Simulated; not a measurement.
# Timings for Cd8H22Se8: PBE, RPA@PBE and more

Cd8H22Se8 has 38 atoms, and is taken here as neutral and with spin multiplicity 1. A run at the RPA@PBE/def2-SVP level (614 basis functions) took 16 s, on one NVIDIA H100 GPU and 4 threads of an AMD EPYC 7R13 (Zen 3), building on an earlier run. Every run below took under a minute.

Neighbour distances include: Cd–Cd 3.25 to 3.26 Å, Cd–Se 2.64 to 2.94 Å, Cd–H 1.67 to 1.73 Å, Se–H 1.47 to 1.49 Å. No bond of normal length joins Cd8H20Se8 and H2, which come within 2.53 Å. Single points, computed with an electronic-structure code. Settings: no search from other starts. Hardware for each run: one NVIDIA H100 GPU and 4 threads of an AMD EPYC 7R13 (Zen 3).

| Method | Basis | Energy (hartree) | Correlation energy (hartree) | HOMO–LUMO gap (eV) | Dipole (D) | Wall time | Notes |
| --- | --- | --- | --- | --- | --- | --- | --- |
| PBE-D4 | def2-SVP (614 functions) | −20562.40213 | – | 3.50 | – | 6.5 s | density fitting; core potential; started from an earlier run |
| r²SCAN-D4 | def2-TZVP (836 functions) | −20568.34175 | – | 4.00 | 4.52 | 12 s | density fitting; core potential; started from an earlier run; also forces |
| HF | STO-3G (382 functions) | −62294.46486 | – | 13.15 | – | 8.0 s |  |
| PBE0-D4 | def2-SVP (614 functions) | −20562.98051 | – | 5.32 | – | 6.5 s | density fitting; core potential; started from an earlier run |
| MP2 | def2-SVP (614 functions) | −20549.02744 | −5.15664 | – | – | 14 s | 72 frozen orbitals; core potential; started from an earlier run |
| RPA@PBE | def2-SVP (614 functions) | −20550.84028 | −7.30013 | – | – | 16 s | 72 frozen orbitals; core potential; started from an earlier run |

No ratio to PBE-D4/def2-SVP is drawn for the higher levels, because of different settings or a start from an earlier run.

The RPA@PBE/def2-SVP run was launched with `dft run in.yaml --threads 4 --pin off --events-out ev --progress --plain --max-ram 66560MiB --backend cuda --devices 0, --max-vram 37GiB`.

Each time is the wall time of a single run on a host shared with other jobs, which makes it rough. Other jobs may have used the GPU too. The times of the program are those of a development build of December 2026. The results hold for the settings shown, and need not be converged.
